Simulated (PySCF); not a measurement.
# How long does PBE0 take for C7H13?

C7H13 (SMILES [CH+]1CCCCCC1) has 20 atoms, and is taken here with a charge of +1 and with spin multiplicity 1. An NMR calculation at the PBE0/pcSseg-1 level (184 basis functions) needed 25 s in PySCF, on 1 thread of an Intel Xeon Platinum 8488C (Sapphire Rapids). Every run below took under a minute.

Neighbour distances: C–C 1.42 to 1.59 Å, C–H 1.08 to 1.11 Å. NMR calculation, computed with PySCF 2.14.0 (with in-house routines). Settings: pcSseg-1 (184 functions); density fitting. PBE0 took 25 s on 1 thread of an Intel Xeon Platinum 8488C (Sapphire Rapids). Result: mean C shielding 133.1 ppm, mean H shielding 28.52 ppm, HOMO–LUMO gap 6.37 eV.

Another geometry was used too. Neighbour distances: C–C 1.40 to 1.69 Å, C–H 1.09 to 1.11 Å. NMR calculation, run with PySCF 2.14.0 (with in-house routines). Settings: pcSseg-1 (184 functions); density fitting. BHandHLYP took 22 s on 1 thread of an Arm Neoverse V2. Result: mean C shielding 122.7 ppm, mean H shielding 28.35 ppm, HOMO–LUMO gap 8.96 eV.

Each time is the wall time of a single run on a host shared with other jobs, which makes it rough. Results belong to these settings; their convergence is not shown here.
